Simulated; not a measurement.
# What PBE and r²SCAN cost for GdPtBi

The system is a crystal of composition GdPtBi. A relaxation of cell and atoms at the r²SCAN level (3 atoms, 12×12×12 k mesh) took 7.6 min, on 1 thread of an Arm Neoverse V1. Every run below took under ten minutes.

Starting cell: 3 atoms, space group F-43m, edges of 4.772 Å, angles of 60°, 25.61 Å³ per atom. Relaxations of cell and atoms, run with an electronic-structure code. Further output: populations. Settings: a 12×12×12 k mesh; spin-polarised. Each run used 1 thread of an Arm Neoverse V1.

| Method | Basis | Relaxed volume (Å³/atom) | Gap (eV) | Net moment (μB) | Wall time |
| --- | --- | --- | --- | --- | --- |
| PBE | PAW, 420 eV | 26.14 | none | 7.00 | 4.0 min |
| r²SCAN | PAW, 500 eV | 25.57 | none | 7.01 | 7.6 min |

No cost ratio is given, since the runs differ in settings.

The r²SCAN run was launched with `dft run input.yaml --threads 1 --pin off --max-ram 2560MiB --backend cpu --events-out ev --progress --plain --runs-dir out`.

Times are wall-clock times, each measured once on a shared host, where other jobs can slow it. The times of the program are those of a development build of December 2026. With spin, its times can include a search for a lower state. Some runs may not have reached the lowest state. Results belong to these settings; their convergence is not shown here.
